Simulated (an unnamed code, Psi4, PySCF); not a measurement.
Timings for NO3: PBE, CCSD(T) and more

NO3 (SMILES O=[N+]([O-])[O-]) has 4 atoms, and is taken here with a charge of −1 and with spin multiplicity 1.

Neighbour distances: N–O 1.23 to 1.24 Å. Single points, computed with the unnamed code. Settings: STO-3G (20 functions). Each run used 1 thread of an Arm Neoverse V1.

Method    Energy (hartree)  Correlation energy (hartree)  Wall time  Notes
BLYP      −276.17182        –                             1.0 s
PBE       −275.99477        –                             1.0 s
r²SCAN    −276.19056        –                             2.4 s
HF        −274.93894        –                             0.10 s
B3LYP     −276.23843        –                             1.1 s
HSE06     −276.00838        –                             1.2 s
PBE0      −276.01883        –                             1.0 s
B2PLYP    −275.88661        –                             1.3 s      4 frozen orbitals
MP2       −275.12285        −0.18391                      0.12 s     4 frozen orbitals
RPA@PBE   −275.24662        −0.34352                      1.5 s      4 frozen orbitals
CCSD(T)   −275.15062        −0.21168                      0.20 s     4 frozen orbitals
CCSDT     −275.15266        −0.21372                      0.54 s     4 frozen orbitals
CCSDT(Q)  −275.15347        −0.21453                      0.62 s     4 frozen orbitals
CCSDTQ    −275.15340        −0.21446                      20 s       4 frozen orbitals
full CI   −275.15337        –                             14 s       4 frozen orbitals

At the same numerical settings on the same kind of machine, B2PLYP took about 1.3 times as long as PBE, RPA@PBE about 1.5 times and full CI about 14 times. No ratio to PBE is drawn for some of the others, because of different settings or a very short run. CCSDTQ lies 2.78 millihartree below CCSD(T).

Neighbour distances at the start: N–O 1.25 Å. Geometry optimisations, computed with the unnamed code. Settings: def2-TZVPPD (157 functions). Each one ran with 2 threads of an Intel Xeon at 2.5 GHz (Skylake/Cascade Lake).

Method     Energy (hartree)  Correlation energy (hartree)  Wall time  Notes
PBE-D4     −280.23632        –                             25 s
r²SCAN-D4  −280.36664        –                             31 s
B3LYP-D4   −280.49624        –                             29 s
B2PLYP     −280.31750        –                             99 s       4 frozen orbitals
MP2        −279.97997        −0.93457                      2.3 min    4 frozen orbitals

No ratio to PBE-D4 is drawn for the higher levels, because of different settings or possibly different numbers of steps.

Neighbour distances: N–O 1.25 Å. Single points, run with Psi4 1.11. Settings: aug-cc-pVDZ (92 functions).

Method      Energy (hartree)  Correlation energy (hartree)  HOMO–LUMO gap (eV)  Hardware                                                Notes
PBE         −280.15931        –                             3.50                1 thread, AMD EPYC 9R45 (Zen 5)                         also forces
r²SCAN      −280.29220        –                             4.04                1 thread, Intel Xeon at 2.5 GHz (Skylake/Cascade Lake)  also forces
HF          −278.97574        –                             12.99               1 thread, Intel Xeon 6975P-C (Granite Rapids)           also forces
B3LYP       −280.41704        –                             5.72                1 thread, AMD EPYC 9R45 (Zen 5)                         also forces
DSD-PBEP86  −279.93872        –                             –                   1 thread, Intel Xeon Platinum 8488C (Sapphire Rapids)   4 frozen orbitals; density fitting for correlation
MP2         −279.75986        −0.78412                      –                   1 thread, Intel Xeon 6975P-C (Granite Rapids)           4 frozen orbitals
MP3         −279.73702        −0.76128                      –                   1 thread, Intel Xeon Platinum 8488C (Sapphire Rapids)   4 frozen orbitals
CCSD        −279.75045        −0.77471                      –                   1 thread, Intel Xeon 6975P-C (Granite Rapids)           4 frozen orbitals

The highest filled level lies above zero in at least one run, where the extra charge is then held only by the finite basis. MP2 gives 101 % of the correlation energy of CCSD.

Neighbour distances: N–O 1.23 to 1.24 Å. Single points, run with PySCF 2.14.0. Settings: aug-cc-pVDZ (92 functions). Each one ran with 1 thread of an Arm Neoverse V2.

Method   Energy (hartree)  Correlation energy (hartree)  HOMO–LUMO gap (eV)  Notes
PBE      −280.15624        –                             3.58
r²SCAN   −280.29005        –                             4.13
PBE0     −280.12808        –                             6.38
B2PLYP   −280.19679        –                             –                   4 frozen orbitals
CCSD(T)  −279.78154        −0.80411                      –                   4 frozen orbitals

The highest filled level lies above zero in at least one run, where the extra charge is then held only by the finite basis.

The CCSD(T)/aug-cc-pVDZ run was launched with:
    OMP_NUM_THREADS=1 python input.py

Times are wall-clock times, each measured once on a shared host, where other jobs can slow it. The unnamed code was a development build of December 2026, and later builds may differ in speed. Unless noted, its times include a search for a lower state from other starts. Results belong to these settings; their convergence is not shown here.
